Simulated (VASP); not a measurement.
# O: results and run times by method

The system is a crystal of composition O. A run at the r²SCAN level (2 atoms, 6×6×6 shifted k mesh) finished in 4.0 min in VASP, with 1 MPI rank on an Intel Xeon Platinum 8259CL (Cascade Lake).

Cell: 2 atoms, space group Fd-3m, edges of 3.070 Å, angles of 60°, 10.23 Å³ per atom. Single points, run with VASP 6.6.1. Settings: no spin polarisation.

| Method | Basis | k mesh | Gap (eV) | Pressure (GPa) | Wall time | Hardware | Notes |
| --- | --- | --- | --- | --- | --- | --- | --- |
| LDA | PAW (O), 520 eV | 6×6×6 shifted | none | −5.0 | 56 s | 1 MPI rank, Intel Xeon Platinum 8259CL (Cascade Lake) | symmetry off |
| PBE | PAW (O), 600 eV | 6×6×6 | none | 5.1 | 4.5 s | 1 MPI rank, Intel Xeon Platinum 8488C (Sapphire Rapids) | also fields on a grid |
| r²SCAN | PAW (O), 520 eV | 6×6×6 shifted | none | 0.7 | 4.0 min | 1 MPI rank, Intel Xeon Platinum 8259CL (Cascade Lake) | symmetry off |
| r²SCAN | PAW (O), 520 eV | 20×20×20 | none | 0.8 | 93 s | 1 MPI rank, Intel Xeon Platinum 8488C (Sapphire Rapids) |  |

With matching settings and hardware, r²SCAN (6×6×6 shifted mesh) took about 4.3 times as long as LDA. No ratio to LDA is drawn for r²SCAN (20×20×20 mesh), since the runs differ in hardware and settings. The times of r²SCAN (6×6×6 shifted mesh) and r²SCAN (20×20×20 mesh) include a first step with PBE, which took 49 s and 15 s.

Each step of the r²SCAN (6×6×6 shifted mesh) run was launched with `mpirun -np 1 vasp_std > vasp.out`.

Times are wall-clock times, each measured once on a shared host, where other jobs can slow it. The results hold for the settings shown, and need not be converged.
